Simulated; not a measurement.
# The cost of calculations on AlB6

AlB6 has 7 atoms, and is taken here with a charge of +1 and with spin multiplicity 3, which need not be its ground state. A run at the PBE0-D4/def2-TZVP level (223 basis functions) finished in 12 s, on 2 threads of an AMD EPYC 7R13 (Zen 3).

Neighbour distances: Al–B 2.09 to 2.43 Å, B–B 1.57 to 1.81 Å. Single points, computed with an electronic-structure code. Settings: def2-TZVP (223 functions); unrestricted; no search from other starts. Hardware for each run: 2 threads of an AMD EPYC 7R13 (Zen 3).

| Method | Energy (hartree) | Wall time | Notes |
| --- | --- | --- | --- |
| PBE-D4 | −390.66437 | 6.0 s | started from an earlier run |
| PBE0-D4 | −390.69713 | 12 s |  |
| r²SCAN0-D4 | −390.87527 | 34 s | started from an earlier run |

No ratio to PBE-D4 is drawn for PBE0-D4 or r²SCAN0-D4, because of different settings or a start from an earlier run.

The PBE0-D4 run was launched with `dft run in.yaml --threads 2 --pin off --events-out ev --progress --plain --max-ram 32768MiB --backend cpu`.

Times are wall-clock times, each measured once on a host shared with other jobs, which makes it rough. The times of the program are those of a development build of December 2026. Results belong to these settings; their convergence is not shown here.
